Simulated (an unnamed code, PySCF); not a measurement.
# What CCSD(T) cost for C6H8

C6H8 (SMILES C1=CCC=CC1) has 14 atoms, and is taken here as neutral and with spin multiplicity 1. A run at the CCSD(T)/def2-TZVPP level (298 basis functions) took 16 min in the unnamed code, on 4 threads of an Arm Neoverse V1.

Neighbour distances: C–C 1.33 to 1.49 Å, C–H 1.09 to 1.10 Å. Single points, run with the unnamed code. Each one ran with 4 threads of an Arm Neoverse V1.

| Method | Basis | Energy (hartree) | Correlation energy (hartree) | HOMO–LUMO gap (eV) | Wall time | Notes |
| --- | --- | --- | --- | --- | --- | --- |
| BLYP-D4 | def2-TZVPP (298 functions) | −233.40981 | – | 4.85 | 2.8 s |  |
| revPBE-D4 | def2-TZVPP (298 functions) | −233.47306 | – | 4.88 | 2.7 s |  |
| B97M-V | def2-TZVPP (298 functions) | −233.51446 | – | 5.37 | 13 s |  |
| r²SCAN-D4 | def2-TZVPP (298 functions) | −233.36031 | – | 5.25 | 6.5 s | also forces |
| HSE06-D4 | def2-TZVPP (298 functions) | −233.21133 | – | 6.18 | 4.3 s |  |
| LC-ωPBE | def2-TZVPP (298 functions) | −233.34146 | – | 11.96 | 3.5 s |  |
| PBE0-D4 | def2-TZVPP (298 functions) | −233.22623 | – | 6.97 | 3.9 s |  |
| PBE-QIDH | def2-TZVPP (298 functions) | −233.17923 | – | – | 8.5 s | 6 frozen orbitals |
| MP2 | def2-QZVPP (582 functions) | −232.96100 | −1.03105 | – | 52 s | 6 frozen orbitals |
| RPA@PBE | def2-TZVPP (298 functions) | −233.45844 | −1.59335 | – | 7.5 s | 6 frozen orbitals |
| CCSD(T) | def2-TZVPP (298 functions) | −232.98259 | −1.06281 | – | 16 min | 6 frozen orbitals |

With matching settings and hardware, PBE-QIDH/def2-TZVPP took about 3.0 times as long as BLYP-D4/def2-TZVPP, RPA@PBE/def2-TZVPP about 2.7 times and CCSD(T)/def2-TZVPP about 340 times. No ratio to BLYP-D4/def2-TZVPP is drawn for r²SCAN-D4/def2-TZVPP or MP2/def2-QZVPP, since the runs differ in settings.

Another geometry was used too. Neighbour distances: C–C 1.34 to 1.50 Å, C–H 1.09 to 1.11 Å. NMR calculations, run with PySCF 2.14.0 (with in-house routines). Settings: pcSseg-1 (142 functions); density fitting. Each run used 1 thread of an Arm Neoverse V1.

| Method | Mean C shielding (ppm) | Mean H shielding (ppm) | HOMO–LUMO gap (eV) |
| --- | --- | --- | --- |
| PBE | 82.1 | 26.87 | 4.85 |
| B97-2 | 87.5 | 27.13 | 6.72 |

The CCSD(T)/def2-TZVPP run was launched with `dft run in.yaml --threads 4 --pin off --events-out ev --progress --plain --max-ram 10444MiB`.

Each time is the wall time of a single run on a shared host, where other jobs can slow it. The times of the unnamed code are those of a development build of December 2026. Unless noted, its times include a search for a lower state from other starts. The results hold for the settings shown, and need not be converged.
